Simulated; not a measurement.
CGaO: results and run times by method

CGaO has 3 atoms, and is taken here as neutral and with spin multiplicity 4, which need not be its ground state. A run at the CCSDT(Q)/cc-pVDZ level (55 basis functions) took 33 s, on 1 thread of an Arm Neoverse V2.

Neighbour distances: Ga–C 1.84 Å, C–O 1.16 Å. Single points, computed with an electronic-structure code.

Method    Basis                       Energy (hartree)  Correlation energy (hartree)  Wall time  Hardware                                            Notes
BLYP      cc-pVDZ (55 functions)      −2038.08923       –                             1.2 s      1 thread, Arm Neoverse V2                           unrestricted
PBE       cc-pVDZ (55 functions)      −2037.62594       –                             1.2 s      1 thread, Arm Neoverse V2                           unrestricted
r²SCAN    cc-pVDZ (55 functions)      −2037.97475       –                             3.3 s      1 thread, Arm Neoverse V2                           unrestricted
HF        cc-pVDZ (55 functions)      −2035.86829       –                             1.2 s      1 thread, Arm Neoverse V2                           unrestricted
B3LYP     cc-pVDZ (55 functions)      −2038.07948       –                             1.8 s      1 thread, Arm Neoverse V2                           unrestricted
PBE0      cc-pVDZ (55 functions)      −2037.65954       –                             1.9 s      1 thread, Arm Neoverse V2                           unrestricted
ωB97M-V   cc-pVDZ (55 functions)      −2037.89964       –                             8.5 s      1 thread, Arm Neoverse V2                           unrestricted
B2PLYP    cc-pVDZ (55 functions)      −2037.52101       –                             3.9 s      1 thread, Arm Neoverse V2                           16 frozen orbitals; unrestricted
MP2       cc-pVDZ (55 functions)      −2036.19185       −0.32356                      2.6 s      1 thread, Arm Neoverse V2                           16 frozen orbitals; unrestricted; also forces
RPA@PBE   cc-pVDZ (55 functions)      −2036.33903       −0.51513                      2.0 s      1 thread, Arm Neoverse V2                           16 frozen orbitals; unrestricted
CCSD      cc-pVDZ (55 functions)      −2036.20153       −0.33325                      4.6 s      1 thread, Arm Neoverse V2                           16 frozen orbitals; unrestricted
CCSD(T)   cc-pVDZ (55 functions)      −2036.21570       −0.34741                      5.0 s      1 thread, Arm Neoverse V2                           16 frozen orbitals; unrestricted
CCSD(T)   def2-TZVPP (110 functions)  −2036.36205       −0.42746                      26 s       1 × NVIDIA H100 + 2 threads, AMD EPYC 7R13 (Zen 3)  16 frozen orbitals; restricted open-shell
CCSDT(Q)  cc-pVDZ (55 functions)      −2036.21840       −0.35011                      33 s       1 thread, Arm Neoverse V2                           16 frozen orbitals; unrestricted

No ratio to PBE/cc-pVDZ is drawn for the higher levels, because of different hardware or settings or searches for a lower state. CCSDT(Q)/cc-pVDZ lies 2.70 millihartree below CCSD(T)/cc-pVDZ.

Another geometry was used too. Neighbour distances: Ga–C 1.84 Å, C–O 1.17 Å. The geometry need not be a minimum. Single points, computed with an electronic-structure code. Hardware for each run: 1 thread of an Arm Neoverse V2.

Method          Basis                   Energy (hartree)  Wall time  Notes
PBE             cc-pVDZ (55 functions)  −2037.62564       1.2 s      unrestricted
SC-NEVPT2(5,5)  STO-3G (28 functions)   −2012.36290       8.0 s      frozen core; restricted open-shell; also forces
full CI         STO-3G (28 functions)   −2012.34231       4.9 s      16 frozen orbitals; restricted open-shell

No ratio to PBE/cc-pVDZ is drawn for SC-NEVPT2(5,5)/STO-3G or full CI/STO-3G, since the runs differ in settings.

The CCSDT(Q)/cc-pVDZ run was launched with:
    dft run in.yaml --threads 1 --pin off --events-out ev --progress --plain --max-ram 2393MiB

Each time is the wall time of a single run on a host shared with other jobs, which makes it rough. Other jobs may have used the GPU too. The times of the program are those of a development build of December 2026. Unless noted, its times include a search for a lower state from other starts. The results hold for the settings shown, and need not be converged.
